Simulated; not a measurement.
# AlSiH6OF at 2 levels of theory: results, times and hardware

AlSiH6OF has 10 atoms, and is taken here as neutral and with spin multiplicity 1. A geometry optimisation at the B3LYP-D4/6-31G* level (80 basis functions) finished in 44 s, on 1 thread of an Arm Neoverse V2.

Neighbour distances at the start include: Si–F 1.61 Å, Al–O 1.72 Å, Si–H 1.48 to 1.49 Å, Al–H 1.59 Å. No bond of normal length joins SiH3F and AlH3O, which come within 2.12 Å. Geometry optimisation, run with an electronic-structure code. Settings: 6-31G* (80 functions). B3LYP-D4 took 44 s on 1 thread of an Arm Neoverse V2. Result: energy −710.68669 hartree, dipole 1.02 D.

Neighbour distances at the start include: Si–F 1.62 Å, Al–O 1.73 Å, Si–H 1.49 to 1.50 Å, Al–H 1.59 to 1.60 Å. No bond of normal length joins SiH3F and AlH3O, which come within 2.12 Å. Geometry optimisation, run with an electronic-structure code. Settings: def2-SVP (94 functions). PBE took 54 s on 2 threads of an Arm Neoverse V1. Result: energy −709.88095 hartree, dipole 0.52 D.

The B3LYP-D4/6-31G* run was launched with `dft run input.yaml --threads 1 --pin off --max-ram 2048MiB --backend cpu --events-out ev --progress --plain --runs-dir out`.

Times are wall-clock times, each measured once on a shared host, where other jobs can slow it. The program was a development build of December 2026, and later builds may differ in speed. Unless noted, its times include a search for a lower state from other starts. Results belong to these settings; their convergence is not shown here.
